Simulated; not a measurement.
# ZnB31As32: results and run times by method

The system is a supercell of composition ZnB31As32. A run at the HSE06 level (64 atoms, 1×1×1 shifted k mesh) finished in 52 s, on one NVIDIA GB300 GPU and 8 threads of an Arm Neoverse V2. Every run below took under a minute.

Cell: 64 atoms, edges of 9.536 Å, angles of 90°, 13.55 Å³ per atom. Single point with forces, populations and analysis of states, run with an electronic-structure code. Settings: plane waves to 420 eV with PAW; a 1×1×1 shifted k mesh; spin-polarised; symmetry off. HSE06 took 52 s on one NVIDIA GB300 GPU and 8 threads of an Arm Neoverse V2. Result: largest force 0.306 eV/Å.

At one k point in this cell, the results of HSE06 may be off.

Starting cell: 64 atoms, edges of 9.536 Å, angles of 90°, 13.55 Å³ per atom. Its atoms' positions may differ from those above. Relaxation of the atoms, run with an electronic-structure code. Further output: populations. Settings: plane waves to 420 eV with PAW; a 1×1×1 shifted k mesh; spin-polarised; symmetry off. PBEsol took 9.2 s on one NVIDIA GB300 GPU and 8 threads of an Arm Neoverse V2. Result: gap 0.10 eV, net moment 0.99 μB.

The HSE06 run was launched with `dft run in.yaml --threads 8 --pin off --max-ram 118750MiB --runs-dir r --events-out ev --progress --plain --backend cuda --devices 0,`.

Each time is the wall time of a single run on a host shared with other jobs, which makes it rough. Other jobs may have used the GPU too. The program was a development build of December 2026, and later builds may differ in speed. With spin, its times can include a search for a lower state. Gaps lie between the cell's highest filled and lowest empty level on the k mesh. Results belong to these settings; their convergence is not shown here.
